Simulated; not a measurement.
# GeP2H: results and run times by method

GeP2H has 4 atoms, and is taken here as neutral and with spin multiplicity 4, which need not be its ground state. A run at the CCSDT(Q)/cc-pVDZ level (68 basis functions) finished in 2.7 min, on 1 thread of an Arm Neoverse V1. Every run below took under five minutes.

Neighbour distances: Ge–P 2.39 Å, P–P 1.99 Å, Ge–H 1.61 Å. Single points, computed with an electronic-structure code. Hardware for each run: 1 thread of an Arm Neoverse V1.

| Method | Basis | Energy (hartree) | Correlation energy (hartree) | Wall time | Notes |
| --- | --- | --- | --- | --- | --- |
| PBE | cc-pVDZ (68 functions) | −2759.54977 | – | 14 s | unrestricted |
| r²SCAN | cc-pVDZ (68 functions) | −2760.11388 | – | 33 s | unrestricted |
| HF | cc-pVDZ (68 functions) | −2757.32063 | – | 3.7 s | unrestricted |
| B3LYP | cc-pVDZ (68 functions) | −2760.24970 | – | 5.5 s | unrestricted |
| PBE0 | cc-pVDZ (68 functions) | −2759.65407 | – | 5.5 s | unrestricted |
| ωB97M-V | cc-pVDZ (68 functions) | −2760.00993 | – | 26 s | unrestricted |
| B2PLYP | cc-pVDZ (68 functions) | −2759.48563 | – | 11 s | 24 frozen orbitals; unrestricted |
| MP2 | def2-SVP (73 functions) | −2757.12585 | −0.28120 | 19 s | 24 frozen orbitals; restricted open-shell; also forces |
| RPA@PBE | cc-pVDZ (68 functions) | −2757.76764 | −0.50731 | 20 s | 24 frozen orbitals; unrestricted |
| BCCD | cc-pVDZ (68 functions) | −2757.62034 | −0.29971 | 46 s | 24 frozen orbitals; unrestricted |
| CCSD(T) | cc-pVDZ (68 functions) | −2757.63625 | −0.31562 | 46 s | 24 frozen orbitals; unrestricted |
| CCSDT | STO-3G (37 functions) | −2726.14861 | −0.14575 | 3.5 s | 24 frozen orbitals; restricted open-shell; no search from other starts; also forces |
| CCSDT(Q) | cc-pVDZ (68 functions) | −2757.64089 | −0.32026 | 2.7 min | 24 frozen orbitals; unrestricted |

No ratio to PBE/cc-pVDZ is drawn for the higher levels, because of different settings or searches for a lower state. ⟨S²⟩ of the unrestricted determinant reaches 4.20, against 3.75 for a pure spin state. CCSDT(Q)/cc-pVDZ lies 4.64 millihartree below CCSD(T)/cc-pVDZ. The T1 diagnostic reaches 0.067, so coupled cluster is less dependable here than usual.

The CCSDT(Q)/cc-pVDZ run was launched with `dft run in.yaml --threads 1 --pin off --events-out ev --progress --plain --max-ram 2393MiB`.

Each time is the wall time of a single run on a host shared with other jobs, which makes it rough. The program was a development build of December 2026, and later builds may differ in speed. Unless noted, its times include a search for a lower state from other starts. Results belong to these settings; their convergence is not shown here.
